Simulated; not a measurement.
# How long does MP2 take for C6Cr?

C6Cr has 7 atoms, and is taken here with a charge of −1 and with spin multiplicity 2. A run at the MP2/def2-TZVPD level (270 basis functions) finished in 21 s, on 4 threads of an Arm Neoverse V1, building on an earlier run. Every run below took under a minute.

Neighbour distances: Cr–C 1.78 to 2.46 Å, C–C 1.32 to 1.38 Å. Single points, computed with an electronic-structure code. Settings: unrestricted; no search from other starts. Hardware for each run: 4 threads of an Arm Neoverse V1.

| Method | Basis | Energy (hartree) | Correlation energy (hartree) | Wall time | Notes |
| --- | --- | --- | --- | --- | --- |
| PBE-D4 | def2-TZVPD (270 functions) | −1272.44495 | – | 13 s | started from an earlier run; also forces |
| r²SCAN-D4 | def2-TZVPD (270 functions) | −1272.77264 | – | 36 s | started from an earlier run |
| HF | STO-3G (48 functions) | −1256.25135 | – | 0.60 s |  |
| PBE0-D4 | def2-TZVPD (270 functions) | −1272.40570 | – | 32 s | started from an earlier run |
| r²SCAN0-D4 | def2-TZVPD (270 functions) | −1272.66680 | – | 51 s | started from an earlier run |
| r²SCANh-D4 | def2-TZVPD (270 functions) | −1272.72768 | – | 47 s | started from an earlier run |
| PBE-QIDH | def2-TZVPD (270 functions) | −1272.16675 | – | 44 s | 11 frozen orbitals; started from an earlier run |
| MP2 | def2-TZVPD (270 functions) | −1271.46834 | −1.25848 | 21 s | 11 frozen orbitals; started from an earlier run |

No ratio to PBE-D4/def2-TZVPD is drawn for the higher levels, since the runs differ in settings. The highest filled level lies above zero in at least one run, where the extra charge is then held only by the finite basis. ⟨S²⟩ of the unrestricted determinant reaches 3.46, against 0.75 for a pure spin state.

The MP2/def2-TZVPD run was launched with `dft run in.yaml --threads 4 --pin off --events-out ev --progress --plain --max-ram 4787MiB`.

Each time is the wall time of a single run on a shared host, where other jobs can slow it. The program was a development build of December 2026, and later builds may differ in speed. The results hold for the settings shown, and need not be converged.
